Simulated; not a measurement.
# Timings for In5Sn2: PBE, PBE0 and more

In5Sn2 has 7 atoms, and is taken here as neutral and with spin multiplicity 2. A run at the PBE0-D4/def2-TZVP level (350 basis functions) needed 62 s, on 4 threads of an Arm Neoverse V2, building on an earlier run. Every run below took under five minutes.

Neighbour distances: Sn–Sn 2.90 Å, In–Sn 2.96 to 3.20 Å, In–In 2.98 to 3.08 Å. Single points, computed with an electronic-structure code. Settings: def2-TZVP (350 functions); unrestricted; no search from other starts; core potential; started from an earlier run. Each run used 4 threads of an Arm Neoverse V2.
- PBE-D4 (also forces): 22 s; energy −1379.58316 hartree, dipole 1.08 D
- r²SCAN-D4: 38 s; energy −1380.05027 hartree
- PBE0-D4: 62 s; energy −1379.55742 hartree

No ratio to PBE-D4 is drawn for r²SCAN-D4 or PBE0-D4, since the runs differ in settings.

The PBE0-D4 run was launched with `dft run in.yaml --threads 4 --pin off --events-out ev --progress --plain --max-ram 6963MiB`.

Each time is the wall time of a single run on a host shared with other jobs, which makes it rough. The program was a development build of December 2026, and later builds may differ in speed. The results hold for the settings shown, and need not be converged.
